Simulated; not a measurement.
# MgTeF6: results and run times by method

The system is a crystal of composition MgTeF6. A run at the r²SCAN level (8 atoms, 6×6×6 k mesh) finished in 19 s, on 1 thread of an Arm Neoverse V2, building on an earlier run.

Cell: 8 atoms, space group Fm-3m, edges of 5.812 Å, angles of 60°, 17.35 Å³ per atom. Single points, run with an electronic-structure code. Settings: a 6×6×6 k mesh; no spin polarisation; started from an earlier run. Hardware for each run: 1 thread of an Arm Neoverse V2.

| Method | Basis | Gap (eV) | Wall time | Notes |
| --- | --- | --- | --- | --- |
| PBE | PAW, 420 eV | 4.30 | 11 s | also bands on a path |
| r²SCAN | PAW, 500 eV | 4.69 | 19 s | also analysis of states |

No cost ratio is given, since the runs differ in settings.

The r²SCAN run was launched with `dft run input.yaml --threads 1 --pin off --max-ram 2048MiB --backend cpu --events-out ev --progress --plain --runs-dir out`.

Each time is the wall time of a single run on a shared host, where other jobs can slow it. The times of the program are those of a development build of December 2026. Gaps are read on the k mesh, which can miss the band edges. Results belong to these settings; their convergence is not shown here.
